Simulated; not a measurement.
# What PBE and PBE0 cost for B13

B13 has 13 atoms, and is taken here with a charge of +1 and with spin multiplicity 1. A run at the PBE0-D4/def2-TZVP level (403 basis functions) finished in 14 s, on 4 threads of an Arm Neoverse V1.

Neighbour distances: B–B 1.55 to 1.92 Å. Single points, computed with an electronic-structure code. Settings: def2-TZVP (403 functions); no search from other starts. Each run used 4 threads of an Arm Neoverse V1.
- PBE-D4 (started from an earlier run): 8.0 s; energy −322.15618 hartree, HOMO–LUMO gap 1.45 eV
- r²SCAN-D4 (started from an earlier run): 13 s; energy −322.43727 hartree, HOMO–LUMO gap 1.71 eV
- PBE0-D4: 14 s; energy −322.19452 hartree, HOMO–LUMO gap 3.01 eV

No ratio to PBE-D4 is drawn for r²SCAN-D4 or PBE0-D4, because of different settings or a start from an earlier run.

The PBE0-D4 run was launched with `dft run in.yaml --threads 4 --pin off --events-out ev --progress --plain --max-ram 6963MiB`.

Times are wall-clock times, each measured once on a host shared with other jobs, which makes it rough. The program was a development build of December 2026, and later builds may differ in speed. Results belong to these settings; their convergence is not shown here.
